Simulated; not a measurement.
# The cost of calculations on Mg11Zn13O24

The system is a periodic cell of composition Mg11Zn13O24. A run at the HSE06 level (96 atoms, 1×1×1 k mesh) needed 36 s, on one NVIDIA GB300 GPU and 8 threads of an Arm Neoverse V2. Every run below took under a minute.

Cell: 96 atoms, space group P1, edges of 9.753, 11.270 and 10.329 Å, angles of 90°, 11.83 Å³ per atom. Single points with forces, populations and analysis of states, run with an electronic-structure code. Settings: a 1×1×1 k mesh; no spin polarisation. Each one ran with one NVIDIA GB300 GPU and 8 threads of an Arm Neoverse V2.
- PBE (plane waves to 420 eV with PAW): 3.3 s; gap 1.87 eV, largest force 0.220 eV/Å
- r²SCAN (plane waves to 500 eV with PAW): 5.6 s; gap 2.36 eV, largest force 0.113 eV/Å
- HSE06 (plane waves to 420 eV with PAW): 36 s; gap 3.61 eV, largest force 0.170 eV/Å

No ratio to PBE is drawn for r²SCAN or HSE06, because of different settings or a GPU on a shared host. The gap is 1.74 eV wider with HSE06 than with PBE.

The HSE06 run was launched with `dft run in.yaml --threads 8 --pin off --max-ram 118750MiB --runs-dir r --events-out ev --progress --plain --backend cuda --devices 0,`.

Each time is the wall time of a single run on a shared host, where other jobs can slow it. Other jobs may have used the GPU too. The program was a development build of December 2026, and later builds may differ in speed. Gaps are read on the k mesh, which can miss the band edges. The results hold for the settings shown, and need not be converged.
